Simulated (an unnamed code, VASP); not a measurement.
# Timings for Ti: HSE06 and more

The system is a crystal of composition Ti. A run at the HSE06 level (3 atoms, 6×6×6 k mesh) needed 15 s in the unnamed code, on 4 threads of an Intel Xeon 6975P-C (Granite Rapids).

Cell: 3 atoms, space group P6/mmm, edges of 4.515, 4.515 and 2.799 Å, angles of 90°, 90° and 120°, 16.47 Å³ per atom. Single points with forces and stress, run with the unnamed code. Settings: no spin polarisation.
- PBEsol (plane waves to 420 eV with PAW (an earlier set); 6×6×6 mesh): 1.6 s on 2 threads of an Intel Xeon at 2.3 GHz; no gap, pressure 0.2 GPa
- r²SCAN (plane waves to 500 eV with PAW (an earlier set); 12×12×14 mesh): 36 s on 2 threads of an AMD EPYC (Zen 3); no gap, pressure 4.2 GPa
- HSE06 (plane waves to 420 eV with PAW (an earlier set); 6×6×6 mesh): 15 s on 4 threads of an Intel Xeon 6975P-C (Granite Rapids); no gap, pressure 3.3 GPa

No ratio to PBEsol is drawn for r²SCAN or HSE06, since the runs differ in hardware or settings.

Starting cell: 3 atoms, space group P6/mmm, edges of 4.567, 4.567 and 2.826 Å, angles of 90°, 90° and 120°, 17.02 Å³ per atom. Relaxations of cell and atoms, computed with VASP 6.6.1. Settings: plane waves to 600 eV with PAW (Ti_sv); a 12×12×14 k mesh; no spin polarisation.
- PBE: relaxed volume 17.11 Å³/atom, no gap
- r²SCAN: relaxed volume 17.08 Å³/atom, no gap

No cost ratio is given, since the runs differ in hardware and settings.

The HSE06 run was launched with `dft run input.yaml --threads 4 --pin off --max-ram 10240MiB --backend cpu --events-out ev --progress --plain --runs-dir out`.

Each time is the wall time of a single run on a host shared with other jobs, which makes it rough. The unnamed code was a development build of December 2026, and later builds may differ in speed. The results hold for the settings shown, and need not be converged.
